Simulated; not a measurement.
How long does CCSD(T) take for MgI4?

MgI4 has 5 atoms, and is taken here as neutral and with spin multiplicity 1. A run at the CCSD(T)/def2-SVP level (122 basis functions) finished in 37 s, on 4 threads of an Arm Neoverse V1, building on an earlier run. Every run below took under a minute.

Neighbour distances: I–I 2.79 to 3.42 Å, Mg–I 2.55 to 2.89 Å. Single points, computed with an electronic-structure code. Settings: no search from other starts. Hardware for each run: 4 threads of an Arm Neoverse V1.

Method     Basis                      Energy (hartree)  Correlation energy (hartree)  HOMO–LUMO gap (eV)  Dipole (D)  Wall time  Notes
BLYP-D4    def2-TZVP (232 functions)  −1390.89537       –                             1.62                –           3.1 s      core potential; started from an earlier run
PBE-D4     def2-TZVP (232 functions)  −1390.93140       –                             1.65                1.67        3.6 s      core potential; started from an earlier run; also forces
r²SCAN-D4  def2-TZVP (232 functions)  −1391.53720       –                             1.87                –           7.5 s      core potential; started from an earlier run
HF         STO-3G (117 functions)     −27600.09569      –                             8.12                –           2.4 s
BHLYP-D4   def2-TZVP (232 functions)  −1390.91313       –                             4.93                –           11 s       core potential; started from an earlier run
LC-ωPBE    def2-TZVP (232 functions)  −1391.14772       –                             7.61                –           4.8 s      core potential; started from an earlier run
PBE0-D4    def2-TZVP (232 functions)  −1391.04884       –                             3.28                –           8.5 s      core potential; started from an earlier run
MP2        def2-TZVP (232 functions)  −1388.61116       −2.17782                      –                   –           7.0 s      17 frozen orbitals; core potential; started from an earlier run
CCSD(T)    def2-SVP (122 functions)   −1386.87709       −0.55701                      –                   –           37 s       17 frozen orbitals; core potential; started from an earlier run

No ratio to PBE-D4/def2-TZVP is drawn for the higher levels, since the runs differ in settings.

The CCSD(T)/def2-SVP run was launched with:
    dft run in.yaml --threads 4 --pin off --events-out ev --progress --plain --max-ram 4787MiB

Times are wall-clock times, each measured once on a shared host, where other jobs can slow it. The program was a development build of December 2026, and later builds may differ in speed. The results hold for the settings shown, and need not be converged.
